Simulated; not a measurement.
# The cost of calculations on Mg4S4

Mg4S4 has 8 atoms, and is taken here as neutral and with spin multiplicity 1. A run at the CCSD(T)/def2-SVP level (144 basis functions) took 49 s, on 4 threads of an Arm Neoverse V1, building on an earlier run. Every run below took under a minute.

Neighbour distances: Mg–S 2.30 to 2.57 Å, Mg–Mg 2.91 to 3.21 Å. Single points, run with an electronic-structure code. Settings: no search from other starts; started from an earlier run. Each run used 4 threads of an Arm Neoverse V1.

| Method | Basis | Energy (hartree) | Correlation energy (hartree) | HOMO–LUMO gap (eV) | Dipole (D) | Wall time | Notes |
| --- | --- | --- | --- | --- | --- | --- | --- |
| PBE-D4 | def2-TZVP (276 functions) | −2392.34899 | – | 1.18 | 7.25 | 6.5 s | also forces |
| r²SCAN-D4 | def2-TZVP (276 functions) | −2393.31677 | – | 1.64 | – | 14 s |  |
| CAM-B3LYP-D4 | def2-TZVP (276 functions) | −2393.55186 | – | 4.70 | – | 13 s |  |
| PBE0-D4 | def2-TZVP (276 functions) | −2392.55061 | – | 2.79 | – | 14 s |  |
| r²SCAN0-D4 | def2-TZVP (276 functions) | −2393.27626 | – | 3.10 | – | 18 s |  |
| CCSD(T) | def2-SVP (144 functions) | −2388.88055 | −0.72042 | – | – | 49 s | 24 frozen orbitals |

No ratio to PBE-D4/def2-TZVP is drawn for the higher levels, since the runs differ in settings.

The CCSD(T)/def2-SVP run was launched with `dft run in.yaml --threads 4 --pin off --events-out ev --progress --plain --max-ram 4787MiB`.

Each time is the wall time of a single run on a host shared with other jobs, which makes it rough. The program was a development build of December 2026, and later builds may differ in speed. The results hold for the settings shown, and need not be converged.
